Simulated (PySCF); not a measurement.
C5H7F3O2: results and run times by method

C5H7F3O2 (SMILES FC(F)(F)C1CCOCO1) has 17 atoms, and is taken here as neutral and with spin multiplicity 1. An NMR calculation at the PBE0/pcSseg-1 level (205 basis functions) finished in 27 s in PySCF, on 1 thread of an Intel Xeon 6975P-C (Granite Rapids). Every run below took under a minute.

Neighbour distances: C–F 1.34 Å, C–O 1.39 to 1.42 Å, C–C 1.53 to 1.54 Å, C–H 1.09 to 1.11 Å. NMR calculation, run with PySCF 2.14.0 (with in-house routines). Settings: pcSseg-1 (205 functions); density fitting; continuum solvent, methanol. PBE0 took 27 s on 1 thread of an Intel Xeon 6975P-C (Granite Rapids). Result: mean C shielding 108.1 ppm, mean H shielding 27.69 ppm, HOMO–LUMO gap 9.52 eV.

Another geometry was used too. Neighbour distances: C–F 1.33 to 1.34 Å, C–O 1.40 to 1.42 Å, C–C 1.53 to 1.54 Å, C–H 1.09 to 1.11 Å. Single point, run with PySCF 2.14.0 (with in-house routines). Settings: cc-pVDZ (175 functions); density fitting; continuum solvent, tetrahydrofuran. BLYP took 11 s on 1 thread of an Intel Xeon 6975P-C (Granite Rapids). Result: energy −644.58496 hartree, HOMO–LUMO gap 6.93 eV, dipole 1.49 D.

Each time is the wall time of a single run on a shared host, where other jobs can slow it. The results hold for the settings shown, and need not be converged.
